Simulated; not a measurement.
# Timings for SrPb15Te16: PBEsol and r²SCAN

The system is a periodic cell of composition SrPb15Te16. A run at the r²SCAN level (32 atoms, 4×4×4 k mesh) took 38 s, on 8 threads of an Intel Xeon Platinum 8488C (Sapphire Rapids). Every run below took under five minutes.

Cell: 32 atoms, space group Im-3m, edges of 11.184 Å, angles of 109.5°, 33.65 Å³ per atom. Single points with forces, stress and bands on a path, computed with an electronic-structure code. Settings: a 4×4×4 k mesh; no spin polarisation. Each one ran with 8 threads of an Intel Xeon Platinum 8488C (Sapphire Rapids).

| Method | Basis | Gap (eV) | Pressure (GPa) | Largest force (eV/Å) | Wall time |
| --- | --- | --- | --- | --- | --- |
| PBEsol | PAW, 420 eV | 0.69 | 0.0 | 0.004 | 84 s |
| r²SCAN | PAW, 500 eV | 1.04 | 1.9 | 0.023 | 38 s |

No cost ratio is given, since the runs differ in settings.

The r²SCAN run was launched with `dft run input.yaml --threads 8 --pin off --max-ram 22528MiB --backend cpu --events-out ev --progress --plain --runs-dir out`.

Times are wall-clock times, each measured once on a host shared with other jobs, which makes it rough. The times of the program are those of a development build of December 2026. Gaps are read on the k mesh, which can miss the band edges. Results belong to these settings; their convergence is not shown here.
